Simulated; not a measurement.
# The cost of calculations on CH8O2Si3

CH8O2Si3 (SMILES [SiH3][SiH]1CO[SiH2]O1) has 14 atoms, and is taken here as neutral and with spin multiplicity 1. A run at the CCSD(T)/def2-SVP level (136 basis functions) finished in 14 s, on 4 threads of an Arm Neoverse V1. Every run below took under a minute.

Neighbour distances include: Si–Si 2.35 Å, Si–O 1.69 to 1.70 Å, Si–C 1.94 Å, C–O 1.43 Å. Single points, run with an electronic-structure code. Hardware for each run: 4 threads of an Arm Neoverse V1.

| Method | Basis | Energy (hartree) | Correlation energy (hartree) | HOMO–LUMO gap (eV) | Dipole (D) | Wall time | Notes |
| --- | --- | --- | --- | --- | --- | --- | --- |
| PBE0 | def2-SVPD (202 functions) | −1060.96308 | – | 7.30 | 1.05 | 5.7 s | also forces |
| MP2 | def2-TZVPP (331 functions) | −1060.28154 | −0.99971 | – | – | 7.5 s | 18 frozen orbitals |
| CCSD(T) | def2-SVP (136 functions) | −1059.60898 | −0.88193 | – | – | 14 s | 18 frozen orbitals |

No ratio to PBE0/def2-SVPD is drawn for MP2/def2-TZVPP or CCSD(T)/def2-SVP, since the runs differ in settings.

Another geometry was used too. Neighbour distances include: Si–Si 2.29 Å, Si–O 1.62 to 1.64 Å, Si–C 1.94 Å, C–O 1.42 Å. Single point, computed with an electronic-structure code. Settings: def2-SVP (136 functions); no search from other starts. r²SCAN-D4 took 1.9 s on 4 threads of an Arm Neoverse V1. Result: energy −1061.33072 hartree.

The CCSD(T)/def2-SVP run was launched with `dft run input.yaml --threads 4 --pin off --max-ram 7830MiB --events-out events.jsonl --progress --plain --runs-dir runs`.

Times are wall-clock times, each measured once on a host shared with other jobs, which makes it rough. The program was a development build of December 2026, and later builds may differ in speed. Unless noted, its times include a search for a lower state from other starts. The results hold for the settings shown, and need not be converged.
